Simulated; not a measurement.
# NbPd3 at 2 levels of theory: results, times and hardware

The system is a crystal of composition NbPd3. A relaxation of cell and atoms at the r²SCAN level (4 atoms, 16×16×16 k mesh) took 12 min, on 1 thread of an Arm Neoverse V1.

Starting cell: 4 atoms, space group I4/mmm, edges of 4.830 Å, angles of 132.8°, 132.8° and 69°, 14.90 Å³ per atom. Relaxations of cell and atoms, run with an electronic-structure code. Settings: no spin polarisation.

| Method | Basis | k mesh | Relaxed volume (Å³/atom) | Gap (eV) | Wall time | Hardware | Notes |
| --- | --- | --- | --- | --- | --- | --- | --- |
| PBE | PAW, 420 eV | 8×8×8 | 15.60 | none | 34 s | 1 thread, Intel Xeon Platinum 8259CL (Cascade Lake) |  |
| r²SCAN | PAW, 500 eV | 16×16×16 | 15.27 | none | 12 min | 1 thread, Arm Neoverse V1 | also fields on a grid |

No cost ratio is given, since the runs differ in hardware and settings.

The r²SCAN run was launched with `dft run input.yaml --threads 1 --pin off --max-ram 2560MiB --backend cpu --events-out ev --progress --plain --runs-dir out`.

Each time is the wall time of a single run on a shared host, where other jobs can slow it. The times of the program are those of a development build of December 2026. Results belong to these settings; their convergence is not shown here.
